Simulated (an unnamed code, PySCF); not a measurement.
How long does CCSD(T) take for C4H7F3S?

C4H7F3S (SMILES CSCCC(F)(F)F) has 15 atoms, and is taken here as neutral and with spin multiplicity 1. A run at the CCSD(T)/def2-SVP level (151 basis functions) took 58 s in the unnamed code, on 4 threads of an Arm Neoverse V1.

Neighbour distances: C–S 1.82 Å, C–F 1.35 to 1.36 Å, C–C 1.52 to 1.53 Å, C–H 1.11 Å. Single points, run with the unnamed code. Each one ran with 4 threads of an Arm Neoverse V1.

Method   Basis                       Energy (hartree)  Correlation energy (hartree)  Wall time  Notes
MP2      def2-TZVPP (357 functions)  −853.21354        −1.60036                      12 s       12 frozen orbitals
CCSD(T)  def2-SVP (151 functions)    −852.26372        −1.33727                      58 s       12 frozen orbitals

No cost ratio is given, since the runs differ in settings.

Another geometry was used too. Neighbour distances: C–S 1.80 to 1.81 Å, C–F 1.34 Å, C–C 1.51 to 1.52 Å, C–H 1.10 Å. NMR calculation with field gradients and fields on a grid, run with PySCF 2.14.0 (with in-house routines). Settings: pcSseg-1 (178 functions); density fitting; PBE0. Result: mean C shielding 130.3 ppm, mean H shielding 29.20 ppm, HOMO–LUMO gap 7.57 eV.

Another geometry was used too. Neighbour distances: C–S 1.82 Å, C–F 1.34 Å, C–C 1.52 Å, C–H 1.08 to 1.09 Å. Single point, computed with the unnamed code. Settings: def2-SVP (151 functions); no search from other starts. r²SCAN-D4 took 2.5 s on 4 threads of an Arm Neoverse V1. Result: energy −853.66194 hartree.

The CCSD(T)/def2-SVP run was launched with:
    dft run input.yaml --threads 4 --pin off --max-ram 7830MiB --events-out events.jsonl --progress --plain --runs-dir runs

Times are wall-clock times, each measured once on a host shared with other jobs, which makes it rough. The times of the unnamed code are those of a development build of December 2026. Unless noted, its times include a search for a lower state from other starts. Results belong to these settings; their convergence is not shown here.
